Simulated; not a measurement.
# Timings for MoTe2: PBE, HSE06 and more

The system is a crystal of composition MoTe2. A run at the HSE06 level (6 atoms, 4×4×4 k mesh) took 68 s, on 4 threads of an Arm Neoverse V2. Every run below took under ten minutes.

Cell: 6 atoms, space group I4_1/amd, edges of 8.002 Å, angles of 142.3°, 142.3° and 54.4°, 31.70 Å³ per atom. Single points with forces and stress, run with an electronic-structure code. Settings: plane waves to 420 eV with PAW; no spin polarisation. Hardware for each run: 4 threads of an Arm Neoverse V2.

| Method | k mesh | Gap (eV) | Pressure (GPa) | Largest force (eV/Å) | Wall time |
| --- | --- | --- | --- | --- | --- |
| PBE | 6×6×6 | none | 0.8 | 0.020 | 3.8 s |
| HSE06 | 4×4×4 | 0.03 | −2.2 | 0.168 | 68 s |

No ratio is drawn from the two times, since the runs differ in settings.

Starting cell: 6 atoms, space group I4_1/amd, edges of 7.644 Å, angles of 140.2°, 140.2° and 57.6°, 30.27 Å³ per atom. Relaxation of cell and atoms, computed with an electronic-structure code. Further output: fields on a grid. Settings: plane waves to 500 eV with PAW; a 6×6×6 k mesh; no spin polarisation. r²SCAN+rVV10 took 5.1 min on 2 threads of an AMD EPYC 7R13 (Zen 3). Result: relaxed volume 28.13 Å³/atom, no gap.

The HSE06 run was launched with `dft run input.yaml --threads 4 --pin off --max-ram 4608MiB --backend cpu --events-out ev --progress --plain --runs-dir out`.

Each time is the wall time of a single run on a host shared with other jobs, which makes it rough. The times of the program are those of a development build of December 2026. Gaps are read on the k mesh, which can miss the band edges. Results belong to these settings; their convergence is not shown here.
